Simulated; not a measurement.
What PBEsol and HSE06 cost for Ag30B2Br32

The system is a supercell of composition Ag30B2Br32. A run at the HSE06 level (64 atoms, 1×1×1 shifted k mesh) took 61 s, on one NVIDIA GB300 GPU and 8 threads of an Arm Neoverse V2. Every run below took under five minutes.

Cell: 64 atoms, edges of 11.350 Å, angles of 90°, 22.84 Å³ per atom. Single point with forces, populations and analysis of states, computed with an electronic-structure code. Settings: plane waves to 420 eV with PAW; a 1×1×1 shifted k mesh; no spin polarisation; symmetry off. HSE06 took 61 s on one NVIDIA GB300 GPU and 8 threads of an Arm Neoverse V2. Result: gap 2.68 eV, largest force 0.120 eV/Å.

Starting cell: 64 atoms, edges of 11.350 Å, angles of 90°, 22.84 Å³ per atom. Its atoms' positions may differ from those above. Relaxation of the atoms, run with an electronic-structure code. Further output: populations. Settings: plane waves to 420 eV with PAW; a 1×1×1 shifted k mesh; no spin polarisation; symmetry off. PBEsol took 15 s on one NVIDIA GB300 GPU and 8 threads of an Arm Neoverse V2. Result: gap 1.54 eV.

The HSE06 run was launched with:
    dft run in.yaml --threads 8 --pin off --max-ram 118750MiB --runs-dir r --events-out ev --progress --plain --backend cuda --devices 0,

Each time is the wall time of a single run on a host shared with other jobs, which makes it rough. Other jobs may have used the GPU too. The times of the program are those of a development build of December 2026. Gaps lie between the cell's highest filled and lowest empty level on the k mesh. Results belong to these settings; their convergence is not shown here.
